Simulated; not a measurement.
C2InO2 at 2 levels of theory: results, times and hardware

C2InO2 (SMILES [C]1[O+]2[In-2]3[O][C]123) has 5 atoms, and is taken here with a charge of −1 and with spin multiplicity 1. A run at the r²SCAN-D4/def2-SVPD level (118 basis functions) needed 2.2 s, on 2 threads of an Arm Neoverse V1.

Neighbour distances: In–O 2.18 to 2.20 Å, In–C 2.52 Å, C–O 1.31 to 1.74 Å, C–C 1.29 Å. Single points, computed with an electronic-structure code. Each one ran with 2 threads of an Arm Neoverse V1.

Method     Basis                      Energy (hartree)  Wall time  Notes
r²SCAN-D4  def2-SVPD (118 functions)  −416.52265        2.2 s      no search from other starts; core potential
HF         STO-3G (47 functions)      −5905.07621       0.38 s

No ratio is drawn from the two times, since the runs differ in settings.

The r²SCAN-D4/def2-SVPD run was launched with:
    dft run input.yaml --threads 2 --pin off --max-ram 4350MiB --events-out events.jsonl --progress --plain --runs-dir runs

Times are wall-clock times, each measured once on a host shared with other jobs, which makes it rough. The times of the program are those of a development build of December 2026. Unless noted, its times include a search for a lower state from other starts. Results belong to these settings; their convergence is not shown here.
